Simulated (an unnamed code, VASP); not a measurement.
# What r²SCAN cost for IrC2

The system is a crystal of composition IrC2. A run at the r²SCAN level (6 atoms, 7×6×12 k mesh) took 17 min in VASP, with 1 MPI rank on an AMD EPYC 7R43 (Zen 3).

Starting cell: 6 atoms, space group Pnnm, edges of 4.426, 4.561 and 2.979 Å, angles of 90°, 10.02 Å³ per atom. Relaxation of cell and atoms, run with the unnamed code. Settings: plane waves to 420 eV with PAW; a 4×4×6 k mesh; no spin polarisation; PBE. Result: relaxed volume 11.82 Å³/atom, no gap.

Another cell: 6 atoms, space group Pnnm, edges of 4.266, 4.928 and 2.436 Å, angles of 90°, 8.54 Å³ per atom. Single point with forces and stress, run with VASP 6.6.1. Settings: plane waves to 660 eV with PAW (C, Ir); a 7×6×12 k mesh; no spin polarisation. r²SCAN took 17 min with 1 MPI rank on an AMD EPYC 7R43 (Zen 3). Result: no gap, pressure 73.1 GPa, largest force 4.227 eV/Å.

The forces show that the atoms are well away from equilibrium. The time of r²SCAN includes a first step with PBE, which took 3.3 min. A busy host probably lengthened the run of r²SCAN.

Each step of the r²SCAN run was launched with `mpirun -np 1 vasp_std > vasp.out`.

Each time is the wall time of a single run on a host shared with other jobs, which makes it rough. Results belong to these settings; their convergence is not shown here.
